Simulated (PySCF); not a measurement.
What KT2 and HSE06 cost for C5H5NO

C5H5NO (SMILES N#CC1=CCOC1) has 12 atoms, and is taken here as neutral and with spin multiplicity 1. A TDDFT calculation at the HSE06/def2-SVPD level (183 basis functions) needed 33 s in PySCF, on 1 thread of an Arm Neoverse V1.

Neighbour distances: C–O 1.42 Å, C–N 1.15 Å, C–C 1.33 to 1.51 Å, C–H 1.07 to 1.10 Å. TDDFT calculations with polarisability, run with PySCF 2.14.0 (with in-house routines). Settings: density fitting. Each run used 1 thread of an Arm Neoverse V1.

Method  Basis                      Lowest singlet excitation (eV)  HOMO–LUMO gap (eV)  Wall time  Notes
KT2     6-31G* (108 functions)     4.01                            3.79                19 s       6 singlets; also fields on a grid
HSE06   def2-SVPD (183 functions)  4.97                            5.15                33 s       3 singlets and 2 triplets; Tamm–Dancoff
PBE0    def2-SVPD (183 functions)  4.95                            5.92                30 s       6 singlets and 2 triplets

No ratio to KT2/6-31G* is drawn for HSE06/def2-SVPD or PBE0/def2-SVPD, since the runs differ in settings.

Each time is the wall time of a single run on a shared host, where other jobs can slow it. Results belong to these settings; their convergence is not shown here.
